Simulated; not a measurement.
How long does r²SCAN take for OsC?

The system is a crystal of composition OsC. A relaxation of cell and atoms at the r²SCAN level (2 atoms, 16×16×16 k mesh) finished in 27 s, on 1 thread of an Arm Neoverse N1. Every run below took under a minute.

Starting cell: 2 atoms, space group Pm-3m, edges of 2.678 Å, angles of 90°, 9.60 Å³ per atom. Relaxation of cell and atoms, run with an electronic-structure code. Settings: plane waves to 500 eV with PAW; a 16×16×16 k mesh; no spin polarisation. r²SCAN took 27 s on 1 thread of an Arm Neoverse N1. Result: relaxed volume 9.61 Å³/atom, no gap.

Starting cell: 2 atoms, space group Pm-3m, edges of 2.694 Å, angles of 90°, 9.78 Å³ per atom. Relaxation of cell and atoms, run with an electronic-structure code. Settings: plane waves to 420 eV with PAW; a 20×20×20 k mesh; no spin polarisation. PBE took 19 s on 1 thread of an Arm Neoverse V1. Result: relaxed volume 9.73 Å³/atom, no gap.

The r²SCAN run was launched with:
    dft run input.yaml --threads 1 --pin off --max-ram 1331MiB --backend cpu --events-out ev --progress --plain --runs-dir out

Each time is the wall time of a single run on a host shared with other jobs, which makes it rough. The times of the program are those of a development build of December 2026. Results belong to these settings; their convergence is not shown here.
